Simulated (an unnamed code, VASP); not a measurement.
# The cost of calculations on GaS

The system is a crystal of composition GaS. A run at the G₀W₀@PBE level (8 atoms, 6×6×2 k mesh) finished in 47 s in the unnamed code, on one NVIDIA H100 GPU and 2 threads of an AMD EPYC 7R13 (Zen 3).

Cell: 8 atoms, space group P6_3/mmc, edges of 3.585, 3.585 and 15.500 Å, angles of 90°, 90° and 120°, 21.57 Å³ per atom. Single points, run with the unnamed code. Settings: no spin polarisation.

| Method | Basis | k mesh | Gap (eV) | Pressure (GPa) | Largest force (eV/Å) | Wall time | Hardware | Notes |
| --- | --- | --- | --- | --- | --- | --- | --- | --- |
| PBE | PAW, 420 eV | 6×6×2 | 1.58 | 2.2 | 0.237 | 5.1 s | 2 threads, Intel Xeon at 2.7 GHz | also forces and stress |
| r²SCAN | PAW, 500 eV | 12×12×2 | 1.86 | −0.2 | 0.233 | 13 s | 2 threads, AMD EPYC 7R13 (Zen 3) | also forces, stress and bands on a path |
| HSE06 | PAW, 420 eV | 6×6×2 | 2.28 | 0.2 | 0.260 | 54 s | 1 × NVIDIA H100 + 2 threads, AMD EPYC 7R13 (Zen 3) | also forces, stress and bands on a path |
| PBE0 | PAW, 420 eV | 6×6×2 | 2.96 | 0.1 | 0.280 | 59 s | 1 × NVIDIA H100 + 2 threads, AMD EPYC 7R13 (Zen 3) | also forces, stress and bands on a path |
| G₀W₀@HSE06 | PAW, 420 eV | 6×6×2 | 2.67 | – | – | 67 s | 1 × NVIDIA H100 + 2 threads, AMD EPYC 7R13 (Zen 3) | 391 empty bands; screening to 100 eV; contour deformation |
| G₀W₀@PBE | PAW, 420 eV | 6×6×2 | 2.43 | – | – | 47 s | 1 × NVIDIA H100 + 2 threads, AMD EPYC 7R13 (Zen 3) | 868 empty bands; screening to 170 eV; contour deformation |

No ratio to PBE is drawn for the higher levels, since the runs differ in hardware and settings. The gap is 0.70 eV wider with HSE06 than with PBE. The 2.67 eV of G₀W₀@HSE06 is a quasiparticle gap; its starting point has 2.28 eV.

The starting cell is the same as above. Relaxations of cell and atoms, run with VASP 6.6.1. Settings: plane waves to 600 eV with PAW (Ga_d, S); a 9×9×2 k mesh; no spin polarisation. Hardware for each run: 2 MPI ranks on an Intel Xeon Platinum 8488C (Sapphire Rapids).

| Method | Relaxed volume (Å³/atom) | Gap (eV) |
| --- | --- | --- |
| PBE-D3(BJ) | 21.49 | 1.57 |
| r²SCAN | 22.43 | 2.11 |

The cell relaxes to 22.43 Å³ per atom with r²SCAN, against 21.49 with PBE-D3(BJ).

The r²SCAN (VASP) run was launched with `mpirun -np 2 vasp_std > vasp.out`.

Times are wall-clock times, each measured once on a host shared with other jobs, which makes it rough. Other jobs may have used the GPU too. The times of the unnamed code are those of a development build of December 2026. Gaps are read on the k mesh, which can miss the band edges. Results belong to these settings; their convergence is not shown here.
